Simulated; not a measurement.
# How long does PBE0 take for BSi2H6?

BSi2H6 (SMILES B[SiH2][SiH2-]) has 9 atoms, and is taken here with a charge of −1 and with spin multiplicity 1. A geometry optimisation at the PBE0-D4/def2-TZVPD level (177 basis functions) finished in 36 s, on 2 threads of an AMD EPYC 9R45 (Zen 5).

Neighbour distances at the start: Si–Si 2.28 Å, B–Si 1.90 Å, Si–H 1.50 Å, B–H 1.19 Å. Geometry optimisations, run with an electronic-structure code.
- PBE (def2-SVP, 80 functions; no search from other starts): 30 s on 1 thread of an Arm Neoverse V1; energy −606.87934 hartree
- PBE0-D4 (def2-TZVPD, 177 functions): 36 s on 2 threads of an AMD EPYC 9R45 (Zen 5); energy −607.18943 hartree

No ratio is drawn from the two times, since the runs differ in hardware and settings.

Another geometry was used too. Neighbour distances: Si–Si 2.29 Å, B–Si 1.90 Å, Si–H 1.50 to 1.51 Å, B–H 1.19 Å. Single point, computed with an electronic-structure code. Settings: def2-SVPD (116 functions); no search from other starts. r²SCAN-D4 took 0.97 s on 2 threads of an Intel Xeon 6975P-C (Granite Rapids). Result: energy −607.12452 hartree, HOMO–LUMO gap 0.79 eV.

The highest filled level lies above zero in at least one run, where the extra charge is then held only by the finite basis.

The PBE0-D4/def2-TZVPD run was launched with `dft run in.yaml --threads 2 --pin off --events-out ev --progress --plain --max-ram 4352MiB`.

Times are wall-clock times, each measured once on a host shared with other jobs, which makes it rough. The times of the program are those of a development build of December 2026. Unless noted, its times include a search for a lower state from other starts. The results hold for the settings shown, and need not be converged.
